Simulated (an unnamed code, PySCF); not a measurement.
# What r²SCAN cost for C4H9O

C4H9O (SMILES CC1(C)C[OH+]1) has 14 atoms, and is taken here with a charge of +1 and with spin multiplicity 1.

Neighbour distances: C–O 1.45 to 1.50 Å, C–C 1.47 to 1.50 Å, O–H 0.98 Å, C–H 1.08 to 1.09 Å. Single points, run with the unnamed code. Each one ran with 2 threads of an AMD EPYC (Zen 3).
- r²SCAN-D4 (def2-SVP, 115 functions; no search from other starts): 4.8 s; energy −232.43765 hartree
- HF (STO-3G, 34 functions): 0.67 s; energy −228.48694 hartree

No cost ratio is given, since the runs differ in settings.

Another geometry was used too. Neighbour distances: C–O 1.48 to 1.60 Å, C–C 1.46 to 1.49 Å, O–H 0.98 Å, C–H 1.09 to 1.10 Å. Single point, run with PySCF 2.14.0 (with in-house routines). Settings: def2-TZVP (209 functions); density fitting. CAM-B3LYP-D3(BJ) result: energy −232.72852 hartree, HOMO–LUMO gap 12.30 eV.

The r²SCAN-D4/def2-SVP run was launched with `dft run input.yaml --threads 2 --pin off --max-ram 4350MiB --events-out events.jsonl --progress --plain --runs-dir runs`.

Times are wall-clock times, each measured once on a shared host, where other jobs can slow it. The unnamed code was a development build of December 2026, and later builds may differ in speed. Unless noted, its times include a search for a lower state from other starts. The results hold for the settings shown, and need not be converged.
